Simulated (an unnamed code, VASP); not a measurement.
# What PBE and HSE06 cost for Cs4Pb4IBr11

The system is a periodic cell of composition Cs4Pb4IBr11. A run at the HSE06 level (40 atoms, 1×1×1 k mesh) needed 14 s in the unnamed code, on one NVIDIA H100 GPU and 11 threads of an AMD EPYC 7R13 (Zen 3).

Cell: 40 atoms, space group P1, edges of 11.667 Å, angles of 90°, 39.70 Å³ per atom. Single points with forces, populations and analysis of states, run with the unnamed code. Settings: a 1×1×1 k mesh; no spin polarisation.

| Method | Basis | Gap (eV) | Largest force (eV/Å) | Wall time | Hardware | Notes |
| --- | --- | --- | --- | --- | --- | --- |
| PBE | PAW, 420 eV | 1.85 | 0.410 | 8.9 s | 11 threads, AMD EPYC 7R13 (Zen 3) |  |
| r²SCAN | PAW, 500 eV | 2.25 | 0.358 | 19 s | 11 threads, AMD EPYC 7R13 (Zen 3) |  |
| HSE06 | PAW, 420 eV | 2.59 | 0.365 | 14 s | 1 × NVIDIA H100 + 11 threads, AMD EPYC 7R13 (Zen 3) | also fields on a grid |

No ratio to PBE is drawn for r²SCAN or HSE06, since the runs differ in hardware or settings. From PBE to HSE06 the gap goes from 1.85 to 2.59 eV.

The cell is the same as above. Single points with forces and stress, computed with VASP 6.6.1. Settings: a 1×1×1 k mesh; no spin polarisation.

| Method | Basis | Gap (eV) | Pressure (GPa) | Largest force (eV/Å) | Notes |
| --- | --- | --- | --- | --- | --- |
| PBE | PAW (Br, Cs_sv, I, Pb_d), 500 eV | 1.85 | 2.5 | 0.409 |  |
| r²SCAN | PAW (Br, Cs_sv, I, Pb_d), 550 eV | 2.26 | 1.9 | 0.356 |  |
| HSE06 | PAW (Br, Cs_sv, I, Pb_d), 400 eV | 2.61 | 2.0 | 0.361 | PRECFOCK = Fast |

The HSE06 (unnamed code) run was launched with `dft run in.yaml --threads 11 --pin off --max-ram 102600MiB --runs-dir r --events-out ev --progress --plain --backend cuda --devices 0, --max-vram 75GiB`.

Times are wall-clock times, each measured once on a shared host, where other jobs can slow it. Other jobs may have used the GPU too. The unnamed code was a development build of December 2026, and later builds may differ in speed. Gaps are read on the k mesh, which can miss the band edges. The results hold for the settings shown, and need not be converged.
